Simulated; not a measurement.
Timings for CH5BSi: PBE, CCSD(T) and more

CH5BSi has 8 atoms, and is taken here as neutral and with spin multiplicity 1. A run at the CCSD(T)/def2-TZVPP level (174 basis functions) took 19 s, on 2 threads of an Arm Neoverse V1. Every run below took under a minute.

Neighbour distances include: B–Si 1.83 Å, B–C 1.56 Å, Si–H 1.69 Å, C–H 1.09 Å. Single points, run with an electronic-structure code. Settings: def2-TZVPP (174 functions). Each one ran with 2 threads of an Arm Neoverse V1.

Method     Energy (hartree)  Correlation energy (hartree)  HOMO–LUMO gap (eV)  Wall time  Notes
PBE-D4     −355.17712        –                             –                   1.6 s
r²SCAN-D4  −355.35100        –                             –                   3.0 s
B3LYP-D4   −355.45976        –                             –                   2.1 s
PBE0-D4    −355.21690        –                             5.32                2.0 s
ωB97M-V    −355.35815        –                             –                   7.0 s
CCSD(T)    −354.81209        −0.46531                      –                   19 s       7 frozen orbitals

With matching settings and hardware, r²SCAN-D4 took about 1.9 times as long as PBE-D4, ωB97M-V about 4.4 times and CCSD(T) about 12 times.

The CCSD(T) run was launched with:
    dft run in.yaml --threads 2 --pin off --events-out ev --progress --plain --max-ram 4352MiB

Times are wall-clock times, each measured once on a host shared with other jobs, which makes it rough. The times of the program are those of a development build of December 2026. Unless noted, its times include a search for a lower state from other starts. The results hold for the settings shown, and need not be converged.
